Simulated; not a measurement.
# SnSi11N15 at 4 levels of theory: results, times and hardware

The system is a supercell of composition SnSi11N15 with a charge of +3 per cell. A run at the HSE06 level (27 atoms, 1×1×1 shifted k mesh) finished in 12 s, on 8 threads of an Arm Neoverse V2. Every run below took under a minute.

Cell: 27 atoms, edges of 7.663, 7.663 and 5.852 Å, angles of 90°, 90° and 120°, 11.02 Å³ per atom. Single points with forces, computed with an electronic-structure code. Settings: a 1×1×1 shifted k mesh; no spin polarisation. Each one ran with 8 threads of an Arm Neoverse V2.

| Method | Basis | Gap (eV) | Largest force (eV/Å) | Wall time |
| --- | --- | --- | --- | --- |
| LDA | PAW (an earlier set), 420 eV | 0.51 | 0.371 | 1.2 s |
| PBEsol | PAW (an earlier set), 420 eV | 0.52 | 0.180 | 1.2 s |
| r²SCAN | PAW (an earlier set), 500 eV | 0.64 | 0.361 | 2.6 s |
| HSE06 | PAW (an earlier set), 420 eV | 1.46 | 0.713 | 12 s |

On like hardware and at like settings, HSE06 took about 10 times as long as LDA. No ratio to LDA is drawn for r²SCAN, since the runs differ in settings. From LDA to HSE06 the gap goes from 0.51 to 1.46 eV. At one k point in this cell, the results of HSE06 may be off.

The HSE06 run was launched with `dft run input.yaml --threads 8 --pin off --max-ram 19783MiB --backend cpu --events-out ev --progress --plain --runs-dir out`.

Times are wall-clock times, each measured once on a shared host, where other jobs can slow it. The times of the program are those of a development build of December 2026. Gaps lie between the cell's highest filled and lowest empty level on the k mesh. The 1×1×1 mesh is coarse, and a denser one would cost more. The results hold for the settings shown, and need not be converged.
